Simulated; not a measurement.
# SnGe at 5 levels of theory: results, times and hardware

The system is a crystal of composition SnGe. A run at the HSE06 level (2 atoms, 6×6×6 k mesh) took 16 s, on 2 threads of an Intel Xeon 6975P-C (Granite Rapids). Every run below took under a minute.

Cell: 2 atoms, space group Fm-3m, edges of 4.059 Å, angles of 60°, 23.64 Å³ per atom. Single points with forces and stress, run with an electronic-structure code. Settings: no spin polarisation. Each one ran with 2 threads of an Intel Xeon 6975P-C (Granite Rapids).
- PBE (plane waves to 420 eV with PAW; 8×8×8 mesh; also bands on a path and fields on a grid): 0.81 s; no gap, pressure 2.0 GPa
- r²SCAN (plane waves to 500 eV with PAW; 8×8×8 mesh; also bands on a path): 1.4 s; no gap, pressure 0.0 GPa
- HSE06 (plane waves to 420 eV with PAW; 6×6×6 mesh; also fields on a grid): 16 s; no gap, pressure 0.2 GPa

No ratio to PBE is drawn for r²SCAN or HSE06, since the runs differ in settings.

Starting cell: 2 atoms, space group Fm-3m, edges of 4.103 Å, angles of 60°, 24.42 Å³ per atom. Relaxations of cell and atoms, run with an electronic-structure code. Settings: plane waves to 420 eV with PAW; a 4×4×4 k mesh; no spin polarisation.
- B3LYP (also fields on a grid): 36 s on 2 threads of an Arm Neoverse V2; relaxed volume 26.14 Å³/atom, no gap
- PBE0: 26 s on one NVIDIA H100 GPU and 2 threads of an AMD EPYC 7R13 (Zen 3); relaxed volume 24.32 Å³/atom, no gap

No ratio is drawn from the two times, since the runs differ in hardware and settings.

Starting cell: 2 atoms, space group Fm-3m, edges of 4.101 Å, angles of 60°, 24.39 Å³ per atom. Relaxation of cell and atoms, run with an electronic-structure code. Further output: fields on a grid. Settings: plane waves to 500 eV with PAW; an 8×8×8 k mesh; no spin polarisation. r²SCAN took 4.2 s on 2 threads of an Intel Xeon 6975P-C (Granite Rapids). Result: relaxed volume 23.64 Å³/atom, no gap.

The HSE06 run was launched with `dft run input.yaml --threads 2 --pin off --max-ram 2211MiB --backend cpu --events-out ev --progress --plain --runs-dir out`.

Times are wall-clock times, each measured once on a shared host, where other jobs can slow it. Other jobs may have used the GPU too. The times of the program are those of a development build of December 2026. The 4×4×4 mesh is coarse, and a denser one would cost more. The results hold for the settings shown, and need not be converged.
